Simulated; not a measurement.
# What r²SCAN and CCSD(T) cost for CH6N2OSi2

CH6N2OSi2 (SMILES N#C[SiH2]N[SiH2]O) has 12 atoms, and is taken here as neutral and with spin multiplicity 1. A run at the CCSD(T)/def2-SVP level (122 basis functions) needed 20 s, on 2 threads of an Arm Neoverse V2. Every run below took under a minute.

Neighbour distances include: Si–O 1.66 Å, Si–N 1.73 to 1.75 Å, Si–C 1.88 Å, C–N 1.16 Å. Single points, computed with an electronic-structure code. Each run used 2 threads of an Arm Neoverse V2.

| Method | Basis | Energy (hartree) | Correlation energy (hartree) | Wall time | Notes |
| --- | --- | --- | --- | --- | --- |
| MP2 | def2-TZVPP (292 functions) | −804.25295 | −1.02772 | 11 s | 14 frozen orbitals |
| CCSD(T) | def2-SVP (122 functions) | −803.63141 | −0.89707 | 20 s | 14 frozen orbitals |

No cost ratio is given, since the runs differ in settings.

Another geometry was used too. Neighbour distances include: Si–O 1.62 Å, Si–N 1.72 to 1.74 Å, Si–C 1.88 Å, C–N 1.15 Å. Single point, run with an electronic-structure code. Settings: def2-SVP (122 functions); no search from other starts. r²SCAN-D4 took 2.9 s on 2 threads of an Arm Neoverse V2. Result: energy −804.97271 hartree, HOMO–LUMO gap 5.77 eV.

The CCSD(T)/def2-SVP run was launched with `dft run input.yaml --threads 2 --pin off --max-ram 5220MiB --events-out events.jsonl --progress --plain --runs-dir runs`.

Each time is the wall time of a single run on a shared host, where other jobs can slow it. The program was a development build of December 2026, and later builds may differ in speed. Unless noted, its times include a search for a lower state from other starts. Results belong to these settings; their convergence is not shown here.
